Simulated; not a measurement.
# What PBE and CCSD(T) cost for BSiH3Te

BSiH3Te has 6 atoms, and is taken here as neutral and with spin multiplicity 1. A run at the CCSD(T)/def2-TZVPP level (165 basis functions) took 30 s, on 2 threads of an Arm Neoverse V2. Every run below took under a minute.

Neighbour distances: B–Te 1.93 Å, B–Si 1.99 Å, Si–H 1.49 Å. Single points, run with an electronic-structure code. Settings: def2-TZVPP (165 functions); core potential. Each one ran with 2 threads of an Arm Neoverse V2.
- PBE-D4: 1.4 s; energy −583.97271 hartree
- r²SCAN-D4: 2.6 s; energy −584.23122 hartree
- B3LYP-D4: 1.9 s; energy −584.29662 hartree
- PBE0-D4: 1.9 s; energy −584.02298 hartree, HOMO–LUMO gap 5.13 eV
- ωB97M-V: 6.5 s; energy −584.09656 hartree
- CCSD(T) (10 frozen orbitals): 30 s; energy −583.07706 hartree, correlation energy −0.70833 hartree

With matching settings and hardware, r²SCAN-D4 took about 1.9 times as long as PBE-D4, ωB97M-V about 4.7 times and CCSD(T) about 21 times.

The CCSD(T) run was launched with `dft run in.yaml --threads 2 --pin off --events-out ev --progress --plain --max-ram 4352MiB`.

Times are wall-clock times, each measured once on a host shared with other jobs, which makes it rough. The times of the program are those of a development build of December 2026. Unless noted, its times include a search for a lower state from other starts. Results belong to these settings; their convergence is not shown here.
